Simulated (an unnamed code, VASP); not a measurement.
# How long does r²SCAN take for NaCuI2?

The system is a crystal of composition NaCuI2. A relaxation of cell and atoms at the r²SCAN+rVV10 level (4 atoms, 6×6×4 k mesh) finished in 24 min in VASP, with 1 MPI rank on an Intel Xeon.

Starting cell: 4 atoms, space group P4/mmm, edges of 4.221, 4.221 and 5.913 Å, angles of 90°, 26.34 Å³ per atom. Relaxation of cell and atoms, computed with VASP 6.6.1. Settings: plane waves to 660 eV with PAW (Cu, I, Na_pv); a 6×6×4 k mesh; no spin polarisation. r²SCAN+rVV10 took 24 min with 1 MPI rank on an Intel Xeon. Result: relaxed volume 27.02 Å³/atom, gap 0.11 eV.

The time of r²SCAN+rVV10 includes a first relaxation with PBE, which took 4.8 min.

Starting cell: 16 atoms, space group P1, edges of 8.424, 8.575 and 5.906 Å, angles of 91.3°, 89.5° and 89.8°, 26.66 Å³ per atom. Relaxation of cell and atoms, run with the unnamed code. Further output: fields on a grid. Settings: plane waves to 420 eV with PAW; a 2×2×4 k mesh; no spin polarisation; PBEsol. Result: relaxed volume 31.99 Å³/atom, gap 2.00 eV.

Each step of the r²SCAN+rVV10 run was launched with `mpirun -np 1 vasp_std > vasp.out`.

Times are wall-clock times, each measured once on a shared host, where other jobs can slow it. Gaps are read on the k mesh, which can miss the band edges. Results belong to these settings; their convergence is not shown here.
